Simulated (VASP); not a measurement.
# How long does PBE0 take for Ti3O7F?

The system is a supercell of composition Ti3O7F with a charge of +1 per cell. A run at the PBE0 level (11 atoms, 2×2×2 shifted k mesh) needed 19 min in VASP, with 1 MPI rank on an Intel Xeon.

Cell: 11 atoms, edges of 4.591, 4.591 and 5.878 Å, angles of 90°, 11.26 Å³ per atom. Single points with forces and stress, run with VASP 6.6.1. Settings: plane waves to 520 eV with PAW (F, O, Ti_sv); a 2×2×2 shifted k mesh; no spin polarisation.

| Method | Gap (eV) | Largest force (eV/Å) | Wall time | Hardware | Notes |
| --- | --- | --- | --- | --- | --- |
| PBEsol | none | 1.261 | 66 s | 1 MPI rank, Intel Xeon Platinum 8481C (Sapphire Rapids) |  |
| PBE0 | none | 1.297 | 19 min | 1 MPI rank, Intel Xeon | PRECFOCK = Fast; also fields on a grid |

No cost ratio is given, since the runs differ in hardware and settings. The forces show that the atoms are well away from equilibrium. The time of PBE0 includes a first step with PBE, which took 43 s.

Each step of the PBE0 run was launched with `mpirun -np 1 vasp_std > vasp.out`.

Times are wall-clock times, each measured once on a shared host, where other jobs can slow it. The 2×2×2 mesh is coarse, and a denser one would cost more. Results belong to these settings; their convergence is not shown here.
